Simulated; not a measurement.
# Timings for CH5Si2: r²SCAN, CCSD(T) and more

CH5Si2 (SMILES C[SiH]=[SiH]) has 8 atoms, and is taken here as neutral and with spin multiplicity 2. A run at the CCSD(T)/def2-SVP level (75 basis functions) finished in 7.8 s, on 1 thread of an Arm Neoverse V2. Every run below took under a minute.

Neighbour distances: Si–Si 2.28 Å, Si–C 1.88 Å, Si–H 1.50 to 1.53 Å, C–H 1.10 Å. Single points, computed with an electronic-structure code. Settings: unrestricted. Hardware for each run: 1 thread of an Arm Neoverse V2.
- PBE0 (def2-TZVPD, 168 functions; also forces): 13 s; energy −619.74958 hartree, dipole 2.32 D
- MP2 (def2-TZVPP, 185 functions; 11 frozen orbitals): 11 s; energy −618.98298 hartree, correlation energy −0.38615 hartree
- CCSD(T) (def2-SVP, 75 functions; 11 frozen orbitals): 7.8 s; energy −618.72691 hartree, correlation energy −0.37756 hartree

No ratio to PBE0/def2-TZVPD is drawn for MP2/def2-TZVPP or CCSD(T)/def2-SVP, since the runs differ in settings.

Another geometry was used too. Neighbour distances: Si–Si 2.21 Å, Si–C 1.91 Å, Si–H 1.49 to 1.51 Å, C–H 1.09 Å. Single point, computed with an electronic-structure code. Settings: def2-SVP (75 functions); unrestricted; no search from other starts. r²SCAN-D4 took 4.2 s on 1 thread of an Arm Neoverse V2. Result: energy −619.71018 hartree.

The CCSD(T)/def2-SVP run was launched with `dft run input.yaml --threads 1 --pin off --max-ram 2610MiB --events-out events.jsonl --progress --plain --runs-dir runs`.

Each time is the wall time of a single run on a shared host, where other jobs can slow it. The times of the program are those of a development build of December 2026. Unless noted, its times include a search for a lower state from other starts. Results belong to these settings; their convergence is not shown here.
